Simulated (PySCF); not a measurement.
SiH3O: results and run times by method

SiH3O has 5 atoms, and is taken here with a charge of −1 and with spin multiplicity 3, which need not be its ground state. A run at the CCSD(T)/ma-def2-TZVP level (94 basis functions) took 56 s in PySCF, on 1 thread of an AMD EPYC 7B13 (Zen 3). Every run below took under a minute.

Neighbour distances: Si–O 1.68 Å, Si–H 1.49 to 1.50 Å, O–H 0.96 Å. Single points, computed with PySCF 2.14.0 (with in-house routines). Settings: ma-def2-TZVP (94 functions); unrestricted. Each run used 1 thread of an AMD EPYC 7B13 (Zen 3).

Method        Energy (hartree)  Correlation energy (hartree)  Wall time  Notes
HF            −365.54412        –                             0.58 s     density fitting
ωB97X-D3(BJ)  −366.55124        –                             2.4 s      density fitting
MP2           −365.89527        −0.35114                      2.2 s      6 frozen orbitals
CCSD(T)       −365.93156        −0.38743                      56 s       6 frozen orbitals

No ratio to HF is drawn for ωB97X-D3(BJ), MP2 or CCSD(T), because of different settings or a very short run. The highest filled level lies above zero in at least one run, where the extra charge is then held only by the finite basis. MP2 gives 91 % of the correlation energy of CCSD(T). The T1 diagnostic reaches 0.050, so coupled cluster is less dependable here than usual.

Each time is the wall time of a single run on a host shared with other jobs, which makes it rough. The results hold for the settings shown, and need not be converged.
